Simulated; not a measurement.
# How long does PBE0 take for C2H7LiN2?

C2H7LiN2 has 12 atoms, and is taken here as neutral and with spin multiplicity 3, which need not be its ground state. A run at the PBE0/def2-TZVPD level (228 basis functions) needed 57 s, on 2 threads of an AMD EPYC (Zen 3).

Neighbour distances include: C–N 1.42 to 1.50 Å, C–C 1.53 Å, Li–N 1.76 to 2.00 Å, Li–C 2.34 Å. Single point, run with an electronic-structure code. Settings: def2-TZVPD (228 functions); unrestricted. PBE0 took 57 s on 2 threads of an AMD EPYC (Zen 3). Result: energy −197.18633 hartree.

Another geometry was used too. Neighbour distances include: C–N 1.41 to 1.51 Å, C–C 1.53 Å, Li–N 1.77 to 2.18 Å, Li–C 2.26 Å. Single point, computed with an electronic-structure code. Settings: def2-SVP (100 functions); unrestricted; no search from other starts. r²SCAN-D4 took 9.9 s on 2 threads of an AMD EPYC (Zen 3). Result: energy −197.07811 hartree.

The PBE0/def2-TZVPD run was launched with `dft run input.yaml --threads 2 --pin off --max-ram 4350MiB --events-out events.jsonl --progress --plain --runs-dir runs`.

Each time is the wall time of a single run on a host shared with other jobs, which makes it rough. The times of the program are those of a development build of December 2026. Unless noted, its times include a search for a lower state from other starts. The results hold for the settings shown, and need not be converged.
